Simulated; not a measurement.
How long does CCSD(T) take for CH2Cl3Ga?

CH2Cl3Ga (SMILES [Cl][GaH][CH](Cl)Cl) has 7 atoms, and is taken here as neutral and with spin multiplicity 1. A run at the CCSD(T)/def2-SVP level (110 basis functions) finished in 12 s, on 2 threads of an Arm Neoverse V2. Every run below took under a minute.

Neighbour distances include: Ga–Cl 2.16 Å, Ga–C 1.99 Å, C–Cl 1.79 to 1.82 Å, Ga–H 1.55 Å. Single points, computed with an electronic-structure code. Each run used 2 threads of an Arm Neoverse V2.

Method   Basis                       Energy (hartree)  Correlation energy (hartree)  HOMO–LUMO gap (eV)  Dipole (D)  Wall time  Notes
PBE0     def2-TZVPD (247 functions)  −3344.11395       –                             6.21                0.73        17 s       also forces
MP2      def2-TZVPP (233 functions)  −3341.83400       −0.95765                      –                   –           7.8 s      25 frozen orbitals
CCSD(T)  def2-SVP (110 functions)    −3340.91411       −0.80571                      –                   –           12 s       25 frozen orbitals

No ratio to PBE0/def2-TZVPD is drawn for MP2/def2-TZVPP or CCSD(T)/def2-SVP, since the runs differ in settings.

The CCSD(T)/def2-SVP run was launched with:
    dft run input.yaml --threads 2 --pin off --max-ram 4350MiB --events-out events.jsonl --progress --plain --runs-dir runs

Times are wall-clock times, each measured once on a shared host, where other jobs can slow it. The times of the program are those of a development build of December 2026. Unless noted, its times include a search for a lower state from other starts. The results hold for the settings shown, and need not be converged.
